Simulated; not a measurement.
GaGeSiHO: results and run times by method

GaGeSiHO has 5 atoms, and is taken here with a charge of +1 and with spin multiplicity 2. A run at the r²SCAN-D4/def2-SVP level (101 basis functions) finished in 5.4 s, on 2 threads of an Arm Neoverse V2. Every run below took under a minute.

Neighbour distances: Ga–Si 2.81 Å, Ge–O 1.89 Å, Si–O 1.58 Å, Ge–H 1.63 Å. Single points, computed with an electronic-structure code. Settings: unrestricted. Each one ran with 2 threads of an Arm Neoverse V2.

Method     Basis                     Energy (hartree)  Wall time  Notes
r²SCAN-D4  def2-SVP (101 functions)  −4366.16359       5.4 s      no search from other starts
HF         STO-3G (51 functions)     −4312.56252       37 s

No ratio is drawn from the two times, since the runs differ in settings. ⟨S²⟩ of the unrestricted determinant reaches 1.77, against 0.75 for a pure spin state.

The r²SCAN-D4/def2-SVP run was launched with:
    dft run input.yaml --threads 2 --pin off --max-ram 4350MiB --events-out events.jsonl --progress --plain --runs-dir runs

Each time is the wall time of a single run on a shared host, where other jobs can slow it. The program was a development build of December 2026, and later builds may differ in speed. Unless noted, its times include a search for a lower state from other starts. The results hold for the settings shown, and need not be converged.
